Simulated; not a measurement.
# The cost of calculations on Mg5S5

Mg5S5 has 10 atoms, and is taken here with a charge of −1 and with spin multiplicity 2. A run at the PBE0-D4/def2-SVP level (180 basis functions) needed 21 s, on 4 threads of an Arm Neoverse V1, building on an earlier run. Every run below took under a minute.

Neighbour distances: Mg–S 2.34 to 2.61 Å, Mg–Mg 2.82 to 3.13 Å. Single points, run with an electronic-structure code. Settings: def2-SVP (180 functions); unrestricted; no search from other starts; started from an earlier run. Hardware for each run: 4 threads of an Arm Neoverse V1.
- PBE-D4: 11 s; energy −2989.56254 hartree
- PBE0-D4: 21 s; energy −2989.82327 hartree

No cost ratio is given, because of a start from an earlier run.

The PBE0-D4 run was launched with `dft run in.yaml --threads 4 --pin off --events-out ev --progress --plain --max-ram 4787MiB`.

Times are wall-clock times, each measured once on a shared host, where other jobs can slow it. The program was a development build of December 2026, and later builds may differ in speed. Results belong to these settings; their convergence is not shown here.
